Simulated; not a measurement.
# The cost of calculations on C4H6MoO4S4

C4H6MoO4S4 has 19 atoms, and is taken here with a charge of −1 and with spin multiplicity 2. A run at the PBE0-D4/def2-TZVP level (472 basis functions) finished in 8.0 s, on one NVIDIA H100 GPU and 2 threads of an AMD EPYC 7R13 (Zen 3). Every run below took under ten seconds.

Neighbour distances include: Mo–S 2.47 to 2.78 Å, Mo–O 1.70 to 1.71 Å, C–S 1.69 to 1.74 Å, C–O 1.33 to 1.44 Å. Single points, run with an electronic-structure code. Settings: def2-TZVP (472 functions); unrestricted; no search from other starts; density fitting; core potential. Hardware for each run: one NVIDIA H100 GPU and 2 threads of an AMD EPYC 7R13 (Zen 3).

| Method | Energy (hartree) | Wall time | Notes |
| --- | --- | --- | --- |
| PBE-D4 | −2117.28260 | 5.5 s | started from an earlier run |
| B97M-V | −2117.89079 | 9.0 s | started from an earlier run |
| PBE0-D4 | −2117.32025 | 8.0 s |  |

No ratio to PBE-D4 is drawn for B97M-V or PBE0-D4, because of different settings or a start from an earlier run. The highest filled level lies above zero in at least one run, where the extra charge is then held only by the finite basis.

The PBE0-D4 run was launched with `dft run in.yaml --threads 2 --pin off --events-out ev --progress --plain --max-ram 32768MiB --backend cuda --devices 0, --max-vram 18GiB`.

Times are wall-clock times, each measured once on a host shared with other jobs, which makes it rough. Other jobs may have used the GPU too. The program was a development build of December 2026, and later builds may differ in speed. The results hold for the settings shown, and need not be converged.
